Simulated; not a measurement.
# What HF and r²SCAN cost for MgAlNH3OF

MgAlNH3OF has 8 atoms, and is taken here as neutral and with spin multiplicity 1. A run at the r²SCAN-D4/def2-SVP level (93 basis functions) took 5.4 s, on 1 thread of an Intel Xeon at 2.5 GHz (Skylake/Cascade Lake). Every run below took under ten seconds.

Neighbour distances include: Mg–Al 2.64 Å, Al–F 1.66 Å, Al–O 1.72 Å, Al–N 2.06 Å. Single points, computed with an electronic-structure code. Each run used 1 thread of an Intel Xeon at 2.5 GHz (Skylake/Cascade Lake).

| Method | Basis | Energy (hartree) | Wall time | Notes |
| --- | --- | --- | --- | --- |
| r²SCAN-D4 | def2-SVP (93 functions) | −673.81309 | 5.4 s | no search from other starts |
| HF | STO-3G (36 functions) | −663.60799 | 0.69 s |  |

No ratio is drawn from the two times, since the runs differ in settings.

The r²SCAN-D4/def2-SVP run was launched with `dft run input.yaml --threads 1 --pin off --max-ram 2610MiB --events-out events.jsonl --progress --plain --runs-dir runs`.

Each time is the wall time of a single run on a shared host, where other jobs can slow it. The times of the program are those of a development build of December 2026. Unless noted, its times include a search for a lower state from other starts. The results hold for the settings shown, and need not be converged.
